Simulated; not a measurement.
# The cost of calculations on HfTiO4

The system is a crystal of composition HfTiO4. A run at the HSE06 level (6 atoms, 4×4×4 k mesh) needed 2.3 min, on one NVIDIA H100 GPU and 2 threads of an AMD EPYC 7R13 (Zen 3).

Cell: 6 atoms, space group P4/mmm, edges of 3.489, 3.489 and 4.938 Å, angles of 90°, 10.02 Å³ per atom. Single points with forces, stress and bands on a path, run with an electronic-structure code. Settings: no spin polarisation.

| Method | Basis | k mesh | Gap (eV) | Pressure (GPa) | Largest force (eV/Å) | Wall time | Hardware | Notes |
| --- | --- | --- | --- | --- | --- | --- | --- | --- |
| PBE | PAW, 420 eV | 8×8×6 | 1.39 | 6.0 | 0.050 | 5.2 s | 2 threads, AMD EPYC 7R13 (Zen 3) | also fields on a grid |
| r²SCAN | PAW, 500 eV | 8×8×6 | 1.71 | 0.0 | 0.001 | 8.4 s | 2 threads, AMD EPYC 7R13 (Zen 3) |  |
| HSE06 | PAW, 420 eV | 4×4×4 | 2.78 | −2.0 | 0.141 | 2.3 min | 1 × NVIDIA H100 + 2 threads, AMD EPYC 7R13 (Zen 3) |  |
| PBE0 | PAW, 420 eV | 4×4×4 | 3.51 | −2.0 | 0.149 | 2.1 min | 1 × NVIDIA H100 + 2 threads, AMD EPYC 7R13 (Zen 3) |  |

No ratio to PBE is drawn for r²SCAN, HSE06 or PBE0, since the runs differ in hardware or settings.

Starting cell: 6 atoms, space group P4/mmm, edges of 3.517, 3.517 and 4.975 Å, angles of 90°, 10.25 Å³ per atom. Relaxations of cell and atoms, computed with an electronic-structure code. Further output: fields on a grid. Settings: a 6×6×6 k mesh; no spin polarisation. Each one ran with 4 threads of an Arm Neoverse V2.

| Method | Basis | Relaxed volume (Å³/atom) | Gap (eV) | Wall time |
| --- | --- | --- | --- | --- |
| PBEsol | PAW, 420 eV | 9.92 | 1.36 | 13 s |
| r²SCAN | PAW, 500 eV | 10.02 | 1.71 | 23 s |

No cost ratio is given, since the runs differ in settings.

The r²SCAN (relaxation) run was launched with `dft run input.yaml --threads 4 --pin off --max-ram 6451MiB --backend cpu --events-out ev --progress --plain --runs-dir out`.

Times are wall-clock times, each measured once on a host shared with other jobs, which makes it rough. Other jobs may have used the GPU too. The program was a development build of December 2026, and later builds may differ in speed. Gaps are read on the k mesh, which can miss the band edges. The results hold for the settings shown, and need not be converged.
